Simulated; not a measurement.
# Timings for ZnGa143N144: PBEsol and HSE06

The system is a supercell of composition ZnGa143N144 with a charge of −1 per cell. A run at the HSE06 level (288 atoms, 1×1×1 shifted k mesh) needed 16 min, on one NVIDIA GB300 GPU and 8 threads of an Arm Neoverse V2.

Cell: 288 atoms, edges of 12.731, 16.538 and 15.557 Å, angles of 90°, 11.37 Å³ per atom. Single point with forces, populations and analysis of states, computed with an electronic-structure code. Settings: plane waves to 420 eV with PAW; a 1×1×1 shifted k mesh; no spin polarisation; symmetry off. HSE06 took 16 min on one NVIDIA GB300 GPU and 8 threads of an Arm Neoverse V2. Result: gap 3.68 eV, largest force 0.251 eV/Å.

Starting cell: 288 atoms, edges of 12.731, 16.538 and 15.557 Å, angles of 90°, 11.37 Å³ per atom. Its atoms' positions may differ from those above. Relaxation of the atoms, run with an electronic-structure code. Further output: populations. Settings: plane waves to 420 eV with PAW; a 1×1×1 shifted k mesh; no spin polarisation; symmetry off. PBEsol took 39 s on one NVIDIA GB300 GPU and 8 threads of an Arm Neoverse V2. Result: gap 2.38 eV.

The HSE06 run was launched with `dft run in.yaml --threads 8 --pin off --max-ram 118750MiB --runs-dir r --events-out ev --progress --plain --backend cuda --devices 0,`.

Each time is the wall time of a single run on a host shared with other jobs, which makes it rough. Other jobs may have used the GPU too. The program was a development build of December 2026, and later builds may differ in speed. Gaps lie between the cell's highest filled and lowest empty level on the k mesh. The results hold for the settings shown, and need not be converged.
